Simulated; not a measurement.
# LiSi7O15: results and run times by method

The system is a supercell of composition LiSi7O15. A run at the HSE06 level (23 atoms, 1×1×1 shifted k mesh) took 44 s, on 8 threads of an Intel Xeon at 2.7 GHz, building on an earlier run. Every run below took under a minute.

Cell: 23 atoms, edges of 8.726, 8.726 and 7.186 Å, angles of 65.7°, 65.7° and 48.6°, 15.93 Å³ per atom. Single points with forces, run with an electronic-structure code. Settings: a 1×1×1 shifted k mesh; spin-polarised; total moment held. Each run used 8 threads of an Intel Xeon at 2.7 GHz.
- PBE (plane waves to 550 eV with PAW (an earlier set)): 7.6 s; gap 0.34 eV, largest force 0.017 eV/Å, net moment 1.00 μB
- r²SCAN (plane waves to 500 eV with PAW (an earlier set)): 9.6 s; gap 0.54 eV, largest force 0.511 eV/Å, net moment 1.00 μB
- HSE06 (plane waves to 420 eV with PAW (an earlier set); started from an earlier run; also populations, field gradients and analysis of states): 44 s; gap 1.14 eV, largest force 0.746 eV/Å, net moment 1.00 μB

No ratio to PBE is drawn for r²SCAN or HSE06, since the runs differ in settings.

The HSE06 run was launched with `dft run input.yaml --threads 8 --pin off --max-ram 19783MiB --backend cpu --events-out ev --progress --plain --runs-dir out`.

Each time is the wall time of a single run on a shared host, where other jobs can slow it. The program was a development build of December 2026, and later builds may differ in speed. With spin, its times can include a search for a lower state. Gaps lie between the cell's highest filled and lowest empty level on the k mesh. The 1×1×1 mesh is coarse, and a denser one would cost more. The results hold for the settings shown, and need not be converged.
